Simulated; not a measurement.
# SnGeSiH2F at 2 levels of theory: results, times and hardware

SnGeSiH2F (SMILES [F][Ge+]=[SiH][SnH]) has 6 atoms, and is taken here with a charge of +1 and with spin multiplicity 1. A run at the r²SCAN-D4/def2-SVP level (100 basis functions) finished in 3.0 s, on 1 thread of an Intel Xeon Platinum 8375C (Ice Lake).

Neighbour distances include: Sn–Si 2.71 Å, Ge–Si 2.67 Å, Ge–F 1.77 Å, Sn–H 1.85 Å. Single points, computed with an electronic-structure code. Each run used 1 thread of an Intel Xeon Platinum 8375C (Ice Lake).

| Method | Basis | Energy (hartree) | HOMO–LUMO gap (eV) | Wall time | Notes |
| --- | --- | --- | --- | --- | --- |
| r²SCAN-D4 | def2-SVP (100 functions) | −2681.12003 | 1.90 | 3.0 s | no search from other starts; core potential |
| HF | STO-3G (61 functions) | −8399.60252 | – | 1.4 s |  |

No ratio is drawn from the two times, since the runs differ in settings.

The r²SCAN-D4/def2-SVP run was launched with `dft run input.yaml --threads 1 --pin off --max-ram 2610MiB --events-out events.jsonl --progress --plain --runs-dir runs`.

Times are wall-clock times, each measured once on a shared host, where other jobs can slow it. The times of the program are those of a development build of December 2026. Unless noted, its times include a search for a lower state from other starts. Results belong to these settings; their convergence is not shown here.
